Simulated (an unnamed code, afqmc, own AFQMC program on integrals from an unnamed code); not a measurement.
CH2Al: results and run times by method

CH2Al has 4 atoms, and is taken here as neutral and with spin multiplicity 4, which need not be its ground state. A run at the CCSDT(Q)/cc-pVTZ level (92 basis functions) finished in 7.0 s in the unnamed code, on one NVIDIA H100 GPU and 2 threads of an AMD EPYC 7R13 (Zen 3).

Neighbour distances: Al–C 1.92 Å, Al–H 1.61 Å, C–H 1.09 Å. The geometry need not be a minimum. Single points, run with the unnamed code.

Method         Basis                       Energy (hartree)  Correlation energy (hartree)  Wall time  Hardware                                            Notes
PBE            cc-pVTZ (92 functions)      −281.37944        –                             1.6 s      1 × NVIDIA H100 + 2 threads, AMD EPYC 7R13 (Zen 3)  unrestricted
revPBE         cc-pVTZ (92 functions)      −281.51589        –                             1.1 s      1 × NVIDIA H100 + 2 threads, AMD EPYC 7R13 (Zen 3)  unrestricted
r²SCAN         cc-pVTZ (92 functions)      −281.53026        –                             1.7 s      1 × NVIDIA H100 + 2 threads, AMD EPYC 7R13 (Zen 3)  unrestricted
HF             cc-pVTZ (92 functions)      −280.85173        –                             0.52 s     1 thread, AMD EPYC 7R13 (Zen 3)                     unrestricted
B3LYP          cc-pVTZ (92 functions)      −281.60075        –                             2.3 s      1 × NVIDIA H100 + 2 threads, AMD EPYC 7R13 (Zen 3)  unrestricted
PBE0           cc-pVTZ (92 functions)      −281.41269        –                             2.5 s      1 × NVIDIA H100 + 2 threads, AMD EPYC 7R13 (Zen 3)  unrestricted
ωB97M-V        cc-pVTZ (92 functions)      −281.53195        –                             2.3 s      1 × NVIDIA H100 + 2 threads, AMD EPYC 7R13 (Zen 3)  unrestricted
B2PLYP         cc-pVTZ (92 functions)      −281.42057        –                             1.6 s      1 × NVIDIA H100 + 2 threads, AMD EPYC 7R13 (Zen 3)  6 frozen orbitals; unrestricted
RPA@PBE        cc-pVTZ (92 functions)      −281.18474        −0.35441                      1.9 s      1 × NVIDIA H100 + 2 threads, AMD EPYC 7R13 (Zen 3)  6 frozen orbitals; unrestricted
MRCISD+Q(5,5)  6-31G (26 functions)        −280.87998        –                             1.0 s      1 thread, AMD EPYC 7R13 (Zen 3)                     frozen core; restricted open-shell
CCSD(T)        cc-pVTZ (92 functions)      −281.05041        −0.19867                      2.6 s      1 × NVIDIA H100 + 2 threads, AMD EPYC 7R13 (Zen 3)  6 frozen orbitals; unrestricted
CCSD(T)        def2-QZVPP (187 functions)  −281.06717        −0.20853                      5.5 s      1 × NVIDIA H100 + 1 thread, AMD EPYC 7R13 (Zen 3)   6 frozen orbitals; unrestricted
CCSDT(Q)       cc-pVTZ (92 functions)      −281.05172        −0.19998                      7.0 s      1 × NVIDIA H100 + 2 threads, AMD EPYC 7R13 (Zen 3)  6 frozen orbitals; unrestricted
CCSDTQ         6-31G (26 functions)        −280.88061        −0.09792                      25 s       1 × NVIDIA H100 + 2 threads, AMD EPYC 7R13 (Zen 3)  6 frozen orbitals; unrestricted
full CI        6-31G (26 functions)        −280.88058        –                             9.5 s      1 × NVIDIA H100 + 2 threads, AMD EPYC 7R13 (Zen 3)  6 frozen orbitals; restricted open-shell

No ratio to PBE/cc-pVTZ is drawn for the higher levels, because of different hardware or settings or searches for a lower state. CCSDT(Q)/cc-pVTZ lies 1.31 millihartree below CCSD(T)/cc-pVTZ.

The geometry is the same as above. Single point, run with afqmc (an in-house AFQMC program). Settings: cc-pVDZ (42 functions); unrestricted; 9 correlated electrons; integrals made beforehand. AFQMC/HF (phaseless, with the HF trial state; statistical error 1.06 millihartree) result: energy −280.99488 hartree.

The CCSDT(Q)/cc-pVTZ run was launched with:
    dft run in.yaml --threads 2 --pin off --events-out ev --progress --plain --max-ram 16896MiB --backend cuda --devices 0, --max-vram 18GiB

Times are wall-clock times, each measured once on a shared host, where other jobs can slow it. Other jobs may have used the GPU too. The unnamed code was a development build of December 2026, and later builds may differ in speed. Unless noted, its times include a search for a lower state from other starts. Results belong to these settings; their convergence is not shown here.
